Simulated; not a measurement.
CH9GeSSi: results and run times by method

CH9GeSSi (SMILES C[S+]([SiH3])[GeH3]) has 13 atoms, and is taken here with a charge of +1 and with spin multiplicity 1. A run at the r²SCAN-D4/def2-SVP level (127 basis functions) finished in 2.5 s, on 2 threads of an Intel Xeon Platinum 8259CL (Cascade Lake). Every run below took under ten seconds.

Neighbour distances include: Ge–S 2.31 Å, Si–S 2.29 Å, C–S 1.82 Å, Ge–H 1.49 to 1.50 Å. Single points, computed with an electronic-structure code. Each run used 2 threads of an Intel Xeon Platinum 8259CL (Cascade Lake).

Method     Basis                     Energy (hartree)  HOMO–LUMO gap (eV)  Wall time  Notes
r²SCAN-D4  def2-SVP (127 functions)  −2807.36378       6.41                2.5 s      no search from other starts
HF         STO-3G (50 functions)     −2773.09397       –                   0.48 s

No ratio is drawn from the two times, since the runs differ in settings.

The r²SCAN-D4/def2-SVP run was launched with:
    dft run input.yaml --threads 2 --pin off --max-ram 4350MiB --events-out events.jsonl --progress --plain --runs-dir runs

Each time is the wall time of a single run on a host shared with other jobs, which makes it rough. The program was a development build of December 2026, and later builds may differ in speed. Unless noted, its times include a search for a lower state from other starts. The results hold for the settings shown, and need not be converged.
